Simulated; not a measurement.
# C12H28N2NiO2 at 5 levels of theory: results, times and hardware

C12H28N2NiO2 (SMILES CC1(C)C[O][Ni-2]2([O]CC(C)(C)[N+]2(C)C)[N+]1(C)C) has 45 atoms, and is taken here as neutral and with spin multiplicity 1. A geometry optimisation at the B3LYP-D3(BJ)/def2-TZVP level (709 basis functions) finished in 9.8 min, on 8 threads of an AMD EPYC 7R43 (Zen 3).

Neighbour distances at the start include: Ni–O 1.86 Å, Ni–N 1.96 Å, C–O 1.38 Å, C–N 1.48 to 1.54 Å. Geometry optimisations, computed with an electronic-structure code. Settings: def2-TZVP (709 functions).
- PBE-D3(BJ): 3.7 min on 8 threads of an Intel Xeon 6975P-C (Granite Rapids); energy −2241.61568 hartree
- r²SCAN: 8.7 min on 8 threads of an Arm Neoverse V2; energy −2242.32226 hartree
- HF: 48 min on 8 threads of an Intel Xeon Platinum 8488C (Sapphire Rapids); energy −2236.43273 hartree
- B3LYP-D3(BJ): 9.8 min on 8 threads of an AMD EPYC 7R43 (Zen 3); energy −2242.88678 hartree
- PBE0-D3(BJ): 10 min on 8 threads of an Intel Xeon Platinum 8488C (Sapphire Rapids); energy −2241.67701 hartree

No ratio to PBE-D3(BJ) is drawn for r²SCAN, B3LYP-D3(BJ) or PBE0-D3(BJ), since the runs differ in hardware.

The B3LYP-D3(BJ) run was launched with `dft run input.yaml --threads 8 --pin off --max-ram 20480MiB --backend cpu --events-out ev --progress --plain --runs-dir out`.

Times are wall-clock times, each measured once on a shared host, where other jobs can slow it. The times of the program are those of a development build of December 2026. Unless noted, its times include a search for a lower state from other starts. The results hold for the settings shown, and need not be converged.
